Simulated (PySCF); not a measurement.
# The cost of calculations on C6H4N2O

C6H4N2O (SMILES N#Cc1cccc[n+]1[O-]) has 13 atoms, and is taken here as neutral and with spin multiplicity 1. An NMR calculation at the PBE0/pcSseg-1 level (173 basis functions) needed 25 s in PySCF, on 1 thread of an Arm Neoverse V2. Every run below took under a minute.

Neighbour distances: N–O 1.25 Å, C–N 1.15 to 1.37 Å, C–C 1.37 to 1.41 Å, C–H 1.08 Å. NMR calculations with field gradients and a triplet excitation, run with PySCF 2.14.0 (with in-house routines). Settings: density fitting. Each one ran with 1 thread of an Arm Neoverse V2.

| Method | Basis | Mean C shielding (ppm) | Mean H shielding (ppm) | HOMO–LUMO gap (eV) | Wall time |
| --- | --- | --- | --- | --- | --- |
| KT3 | aug-cc-pVDZ (243 functions) | 78.4 | 24.42 | 3.07 | 48 s |
| PBE0 | pcSseg-1 (173 functions) | 54.5 | 24.05 | 4.79 | 25 s |

No cost ratio is given, since the runs differ in settings.

Each time is the wall time of a single run on a host shared with other jobs, which makes it rough. Results belong to these settings; their convergence is not shown here.
